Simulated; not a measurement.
The cost of calculations on C7H5BrO2

C7H5BrO2 has 15 atoms, and is taken here with a charge of +1 and with spin multiplicity 2. A run at the CCSD(T)/def2-TZVPP level (397 basis functions) needed 4.3 min, on one NVIDIA H100 GPU and 4 threads of an AMD EPYC 7R13 (Zen 3). Every run below took under five minutes.

Neighbour distances include: C–Br 1.89 Å, C–O 1.21 to 1.33 Å, C–C 1.38 to 1.49 Å, O–H 0.97 Å. Single points, computed with an electronic-structure code. Settings: unrestricted. Each run used one NVIDIA H100 GPU and 4 threads of an AMD EPYC 7R13 (Zen 3).

Method     Basis                       Energy (hartree)  Correlation energy (hartree)  Wall time  Notes
PBE-D4     def2-TZVPP (397 functions)  −2993.35271       –                             15 s
r²SCAN-D4  def2-TZVPP (397 functions)  −2993.97604       –                             18 s
B3LYP-D4   def2-TZVPP (397 functions)  −2994.26276       –                             14 s
PBE0-D4    def2-TZVPP (397 functions)  −2993.44380       –                             8.6 s
ωB97M-V    def2-TZVPP (397 functions)  −2993.92152       –                             21 s
B2PLYP     def2-TZVPP (397 functions)  −2993.49293       –                             22 s       18 frozen orbitals
MP2        def2-QZVPP (752 functions)  −2992.26020       −2.18978                      31 s       18 frozen orbitals
CCSD(T)    def2-TZVPP (397 functions)  −2991.89797       −1.89420                      4.3 min    18 frozen orbitals

No ratio to PBE-D4/def2-TZVPP is drawn for the higher levels, because of different settings or searches for a lower state.

The CCSD(T)/def2-TZVPP run was launched with:
    dft run in.yaml --threads 4 --pin off --events-out ev --progress --plain --max-ram 41984MiB --backend cuda --devices 0, --max-vram 37GiB

Times are wall-clock times, each measured once on a host shared with other jobs, which makes it rough. Other jobs may have used the GPU too. The times of the program are those of a development build of December 2026. Unless noted, its times include a search for a lower state from other starts. The results hold for the settings shown, and need not be converged.
